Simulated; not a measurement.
B3 at 12 levels of theory: results, times and hardware

B3 has 3 atoms, and is taken here with a charge of −1 and with spin multiplicity 3, which need not be its ground state. A run at the CCSD(T)/def2-TZVPPD level (111 basis functions) took 3.9 s, on 4 threads of an AMD EPYC 7R43 (Zen 3), building on an earlier run. Every run below took under ten seconds.

Neighbour distances: B–B 1.55 to 1.73 Å. Single points, run with an electronic-structure code. Settings: unrestricted. Each run used 4 threads of an AMD EPYC 7R43 (Zen 3).

Method        Basis                        Energy (hartree)  Correlation energy (hartree)  Wall time  Notes
PBE-D4        def2-TZVPD (111 functions)   −74.24446         –                             0.85 s     no search from other starts; started from an earlier run
revPBE-D4     def2-TZVPD (111 functions)   −74.35752         –                             1.0 s      no search from other starts; started from an earlier run
B97M-V        def2-TZVPD (111 functions)   −74.39699         –                             2.1 s      no search from other starts; started from an earlier run
r²SCAN-D4     def2-TZVPD (111 functions)   −74.31456         –                             1.7 s      no search from other starts; started from an earlier run
HF            STO-3G (15 functions)        −72.60614         –                             0.10 s     no search from other starts
CAM-B3LYP-D4  def2-TZVPD (111 functions)   −74.28931         –                             2.1 s      no search from other starts; started from an earlier run
HSE06-D4      def2-TZVPD (111 functions)   −74.24452         –                             1.1 s      no search from other starts; started from an earlier run
PBE0-D4       def2-TZVPD (111 functions)   −74.24990         –                             2.3 s      started from an earlier run
B2PLYP        def2-TZVPD (111 functions)   −74.27559         –                             1.4 s      3 frozen orbitals; no search from other starts; started from an earlier run
MP2           def2-TZVPD (111 functions)   −74.09402         −0.25301                      0.60 s     3 frozen orbitals; no search from other starts; started from an earlier run
RPA@PBE       def2-TZVPD (111 functions)   −74.29793         −0.48553                      1.0 s      3 frozen orbitals; no search from other starts; started from an earlier run
CCSD(T)       def2-TZVPPD (111 functions)  −74.14854         −0.30752                      3.9 s      3 frozen orbitals; no search from other starts; started from an earlier run

No ratio to PBE-D4/def2-TZVPD is drawn for the higher levels, because of different settings or a start from an earlier run. The highest filled level lies above zero in at least one run, where the extra charge is then held only by the finite basis. ⟨S²⟩ of the unrestricted determinant reaches 2.34, against 2.00 for a pure spin state. The T1 diagnostic reaches 0.068, so coupled cluster is less dependable here than usual.

The CCSD(T)/def2-TZVPPD run was launched with:
    dft run in.yaml --threads 4 --pin off --events-out ev --progress --plain --max-ram 3916MiB

Each time is the wall time of a single run on a host shared with other jobs, which makes it rough. The times of the program are those of a development build of December 2026. Unless noted, its times include a search for a lower state from other starts. The results hold for the settings shown, and need not be converged.
